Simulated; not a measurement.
# What PBE and B2PLYP cost for C6H2F3

C6H2F3 has 11 atoms, and is taken here with a charge of −1 and with spin multiplicity 1. A run at the B2PLYP/def2-TZVPPD level needed 12 s, on 8 threads of an Intel Xeon at 2.7 GHz.

Neighbour distances: C–F 1.36 to 1.38 Å, C–C 1.37 to 1.40 Å, C–H 1.09 Å. Single points, computed with an electronic-structure code. Settings: def2-TZVPPD. Hardware for each run: 8 threads of an Intel Xeon at 2.7 GHz.

| Method | Energy (hartree) | Wall time | Notes |
| --- | --- | --- | --- |
| LDA | −525.58874 | 2.4 s |  |
| PBE-D4 | −529.00674 | 3.1 s |  |
| r²SCAN-D4 | −529.30782 | 4.8 s |  |
| B3LYP-D4 | −529.57674 | 4.5 s |  |
| PBE0-D4 | −529.00744 | 4.7 s |  |
| ωB97M-V | −529.41181 | 10 s |  |
| B2PLYP | −529.20183 | 12 s | 9 frozen orbitals |

On like hardware and at like settings, r²SCAN-D4 took about 1.6 times as long as PBE-D4, ωB97M-V about 3.2 times and B2PLYP about 3.8 times.

The B2PLYP run was launched with `dft run input.yaml --threads 8 --pin off --max-ram 22528MiB --backend cpu --events-out ev --progress --plain --runs-dir out`.

Each time is the wall time of a single run on a host shared with other jobs, which makes it rough. The program was a development build of December 2026, and later builds may differ in speed. Unless noted, its times include a search for a lower state from other starts. Results belong to these settings; their convergence is not shown here.
